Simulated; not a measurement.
# C4H12GeO at 10 levels of theory: results, times and hardware

C4H12GeO has 18 atoms, and is taken here as neutral and with spin multiplicity 1. A run at the CCSD(T)/def2-SVP level (162 basis functions) needed 58 s, on 4 threads of an Arm Neoverse V1, building on an earlier run. Every run below took under a minute.

Neighbour distances include: Ge–O 1.79 Å, Ge–C 1.94 Å, C–O 1.41 Å, C–C 1.52 Å. Single points, run with an electronic-structure code. Settings: no search from other starts. Each one ran with 4 threads of an Arm Neoverse V1.

| Method | Basis | Energy (hartree) | Correlation energy (hartree) | HOMO–LUMO gap (eV) | Dipole (D) | Wall time | Notes |
| --- | --- | --- | --- | --- | --- | --- | --- |
| LDA | def2-TZVP (275 functions) | −2306.75619 | – | 5.72 | – | 2.2 s | started from an earlier run |
| PBE-D4 | def2-TZVP (275 functions) | −2311.36750 | – | 5.88 | – | 3.4 s | started from an earlier run |
| r²SCAN-D4 | def2-TZVP (275 functions) | −2311.84165 | – | 6.58 | 0.69 | 8.5 s | started from an earlier run; also forces |
| HF | 6-31G (96 functions) | −2308.26581 | – | 14.94 | – | 0.80 s |  |
| PBE0-D4 | def2-TZVP (275 functions) | −2311.45446 | – | 8.24 | – | 6.0 s | started from an earlier run |
| r²SCANh-D4 | def2-TZVP (275 functions) | −2311.82444 | – | 7.44 | – | 9.5 s | started from an earlier run |
| ωB97M-V | def2-TZVP (275 functions) | −2311.74224 | – | 12.26 | – | 16 s | started from an earlier run |
| MP2 | def2-TZVP (275 functions) | −2309.97454 | −1.17422 | – | – | 6.0 s | 14 frozen orbitals; started from an earlier run |
| RPA@PBE | def2-TZVP (275 functions) | −2310.64093 | −1.92151 | – | – | 10 s | 14 frozen orbitals; started from an earlier run |
| CCSD(T) | def2-SVP (162 functions) | −2309.36976 | −1.09626 | – | – | 58 s | 14 frozen orbitals; started from an earlier run |

No ratio to PBE-D4/def2-TZVP is drawn for the higher levels, because of different settings or a start from an earlier run.

The CCSD(T)/def2-SVP run was launched with `dft run in.yaml --threads 4 --pin off --events-out ev --progress --plain --max-ram 4787MiB`.

Times are wall-clock times, each measured once on a host shared with other jobs, which makes it rough. The times of the program are those of a development build of December 2026. The results hold for the settings shown, and need not be converged.
